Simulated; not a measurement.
# How long does PBE0 take for GaF4?

GaF4 has 5 atoms, and is taken here with a charge of −1 and with spin multiplicity 3, which need not be its ground state. A run at the PBE0-D4/def2-TZVPD level (214 basis functions) needed 40 s, on 4 threads of an Arm Neoverse N1. Every run below took under a minute.

Neighbour distances: Ga–F 1.80 Å. Single points, run with an electronic-structure code. Settings: def2-TZVPD (214 functions); unrestricted; no search from other starts. Each run used 4 threads of an Arm Neoverse N1.

| Method | Energy (hartree) | Wall time | Notes |
| --- | --- | --- | --- |
| PBE-D4 | −2323.79564 | 15 s | started from an earlier run |
| r²SCAN-D4 | −2324.27003 | 40 s | started from an earlier run |
| PBE0-D4 | −2323.78310 | 40 s |  |

No ratio to PBE-D4 is drawn for r²SCAN-D4 or PBE0-D4, because of different settings or a start from an earlier run. The highest filled level lies above zero in at least one run, where the extra charge is then held only by the finite basis.

The PBE0-D4 run was launched with `dft run in.yaml --threads 4 --pin off --events-out ev --progress --plain --max-ram 3916MiB`.

Each time is the wall time of a single run on a host shared with other jobs, which makes it rough. The program was a development build of December 2026, and later builds may differ in speed. Results belong to these settings; their convergence is not shown here.
